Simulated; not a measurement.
# The cost of calculations on CH3BSi

CH3BSi (SMILES BC#[SiH]) has 6 atoms, and is taken here as neutral and with spin multiplicity 1. A run at the CCSD(T)/def2-TZVPP level (146 basis functions) took 42 s, on 2 threads of an Intel Xeon Platinum 8259CL (Cascade Lake). Every run below took under a minute.

Neighbour distances: Si–C 1.65 Å, B–C 1.52 Å, Si–H 1.50 Å, B–H 1.24 to 1.25 Å. The geometry need not be a minimum. Single points with forces, run with an electronic-structure code. Settings: def2-TZVPP (146 functions). Each run used 2 threads of an Intel Xeon Platinum 8259CL (Cascade Lake).
- PBE-D4: 1.6 s; energy −353.88435 hartree, dipole 3.15 D
- r²SCAN-D4: 2.5 s; energy −354.05299 hartree, dipole 3.18 D
- PBE0-D4: 2.0 s; energy −353.91050 hartree, HOMO–LUMO gap 4.21 eV, dipole 3.35 D
- ωB97M-V: 5.5 s; energy −354.06212 hartree, dipole 3.56 D
- CCSD(T) (7 frozen orbitals): 42 s; energy −353.51979 hartree, correlation energy −0.43034 hartree

On like hardware and at like settings, r²SCAN-D4 took about 1.6 times as long as PBE-D4, ωB97M-V about 3.4 times and CCSD(T) about 26 times.

The CCSD(T) run was launched with `dft run in.yaml --threads 2 --pin off --events-out ev --progress --plain --max-ram 3481MiB`.

Times are wall-clock times, each measured once on a host shared with other jobs, which makes it rough. The times of the program are those of a development build of December 2026. Unless noted, its times include a search for a lower state from other starts. Results belong to these settings; their convergence is not shown here.
